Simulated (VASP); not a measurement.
How long does r²SCAN take for LuAuB?

The system is a crystal of composition LuAuB. A run at the r²SCAN level (6 atoms, 5×5×3 k mesh) finished in 5.6 min in VASP, with 1 MPI rank on an AMD EPYC (Zen 3). Every run below took under ten minutes.

Cell: 6 atoms, space group P-6m2, edges of 4.152, 4.152 and 6.516 Å, angles of 90°, 90° and 60°, 16.21 Å³ per atom. Single point with forces and stress, computed with VASP 6.6.1. Settings: plane waves to 660 eV with PAW (Au, B, Lu); a 5×5×3 k mesh; no spin polarisation. r²SCAN took 5.6 min with 1 MPI rank on an AMD EPYC (Zen 3). Result: no gap, pressure 0.6 GPa, largest force 0.013 eV/Å.

The time of r²SCAN includes a first step with PBE, which took 90 s.

Another cell: 6 atoms, space group P-6m2, edges of 4.175, 4.175 and 6.590 Å, angles of 90°, 90° and 60°, 16.58 Å³ per atom. Single point with forces and stress, computed with VASP 6.6.1. Settings: plane waves to 600 eV with PAW (Au, B, Lu); a 5×5×3 k mesh; no spin polarisation. PBE took 97 s with 1 MPI rank on an AMD EPYC (Zen 3). Result: no gap, pressure 0.2 GPa, largest force 0.046 eV/Å.

Each step of the r²SCAN run was launched with:
    mpirun -np 1 vasp_std > vasp.out

Times are wall-clock times, each measured once on a host shared with other jobs, which makes it rough. The results hold for the settings shown, and need not be converged.
